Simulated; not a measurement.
# How long does PBE0 take for C6H5PS?

C6H5PS (SMILES S=Pc1ccccc1) has 13 atoms, and is taken here as neutral and with spin multiplicity 1. A geometry optimisation at the PBE0-D4/def2-TZVP level (290 basis functions) needed 66 s, on 4 threads of an Intel Xeon Platinum 8259CL (Cascade Lake).

Neighbour distances at the start: P–S 1.96 Å, C–P 1.84 Å, C–C 1.40 to 1.42 Å, C–H 1.10 Å. Geometry optimisations, computed with an electronic-structure code.

| Method | Basis | Energy (hartree) | Dipole (D) | Wall time | Hardware |
| --- | --- | --- | --- | --- | --- |
| PBE-D4 | def2-SVP (145 functions) | −970.19257 | 3.44 | 16 s | 4 threads, Arm Neoverse N1 |
| HF | 6-31G* (138 functions) | −968.35279 | 4.41 | 27 s | 4 threads, Arm Neoverse N1 |
| PBE0-D4 | def2-TZVP (290 functions) | −970.76897 | 3.71 | 66 s | 4 threads, Intel Xeon Platinum 8259CL (Cascade Lake) |

No ratio to PBE-D4/def2-SVP is drawn for PBE0-D4/def2-TZVP, since the runs differ in hardware and settings.

The PBE0-D4/def2-TZVP run was launched with `dft run input.yaml --threads 4 --pin off --max-ram 10240MiB --backend cpu --events-out ev --progress --plain --runs-dir out`.

Each time is the wall time of a single run on a shared host, where other jobs can slow it. The times of the program are those of a development build of December 2026. Unless noted, its times include a search for a lower state from other starts. Results belong to these settings; their convergence is not shown here.
